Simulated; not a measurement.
Timings for BGeSiH4: HF and r²SCAN

BGeSiH4 (SMILES B[Si]=[GeH2]) has 7 atoms, and is taken here as neutral and with spin multiplicity 2. A run at the r²SCAN-D4/def2-SVP level (84 basis functions) needed 3.9 s, on 1 thread of an Intel Xeon Platinum 8375C (Ice Lake).

Neighbour distances: Ge–Si 2.38 Å, B–Si 1.90 Å, Ge–H 1.63 to 1.64 Å, B–H 1.18 Å. Single points, run with an electronic-structure code. Settings: unrestricted. Each one ran with 1 thread of an Intel Xeon Platinum 8375C (Ice Lake).

Method     Basis                    Energy (hartree)  Wall time  Notes
r²SCAN-D4  def2-SVP (84 functions)  −2393.20079       3.9 s      no search from other starts
HF         STO-3G (36 functions)    −2363.87902       0.87 s

No ratio is drawn from the two times, since the runs differ in settings.

The r²SCAN-D4/def2-SVP run was launched with:
    dft run input.yaml --threads 1 --pin off --max-ram 2610MiB --events-out events.jsonl --progress --plain --runs-dir runs

Each time is the wall time of a single run on a shared host, where other jobs can slow it. The times of the program are those of a development build of December 2026. Unless noted, its times include a search for a lower state from other starts. The results hold for the settings shown, and need not be converged.
